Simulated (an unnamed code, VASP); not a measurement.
Timings for In16P16F: PBE, HSE06 and more

The system is a supercell of composition In16P16F with a charge of −1 per cell. A run at the HSE06 level (33 atoms, 1×1×1 shifted k mesh) took 38 s in the unnamed code, on 8 threads of an Intel Xeon Platinum 8488C (Sapphire Rapids).

Cell: 33 atoms, edges of 10.233 Å, angles of 109.5°, 25.00 Å³ per atom. Single points with forces, computed with the unnamed code. Settings: no spin polarisation. Each run used 8 threads of an Intel Xeon Platinum 8488C (Sapphire Rapids).

Method  Basis                         k mesh         Gap (eV)  Largest force (eV/Å)  Wall time
LDA     PAW (an earlier set), 420 eV  1×1×1 shifted  2.02      0.163                 4.1 s
PBE     PAW (an earlier set), 420 eV  2×2×2 shifted  2.21      0.014                 13 s
r²SCAN  PAW (an earlier set), 500 eV  1×1×1 shifted  2.58      0.151                 6.4 s
HSE06   PAW (an earlier set), 420 eV  1×1×1 shifted  3.07      0.116                 38 s

With matching settings and hardware, HSE06 took about 9.2 times as long as LDA. No ratio to LDA is drawn for r²SCAN, since the runs differ in settings. The gap is 1.05 eV wider with HSE06 than with LDA. At one k point in this cell, the results of HSE06 may be off.

Cell: 33 atoms, edges of 10.233 Å, angles of 109.5°, 25.00 Å³ per atom. Its atoms' positions may differ from those above. Single points with forces and stress, computed with VASP 6.6.1. Settings: plane waves to 520 eV with PAW (F, In_d, P); a 1×1×1 k mesh; no spin polarisation.

Method  Largest force (eV/Å)  Hardware                                             Notes
PBE     0.008                 1 MPI rank, Intel Xeon Platinum 8375C (Ice Lake)
PBE0    0.111                 1 × NVIDIA H100 + 1 MPI rank, AMD EPYC 7R13 (Zen 3)  PRECFOCK = Fast

The HSE06 run was launched with:
    dft run input.yaml --threads 8 --pin off --max-ram 18841MiB --backend cpu --events-out ev --progress --plain --runs-dir out

Times are wall-clock times, each measured once on a host shared with other jobs, which makes it rough. The times of the unnamed code are those of a development build of December 2026. Gaps lie between the cell's highest filled and lowest empty level on the k mesh. The 1×1×1 mesh is coarse, and a denser one would cost more. Results belong to these settings; their convergence is not shown here.
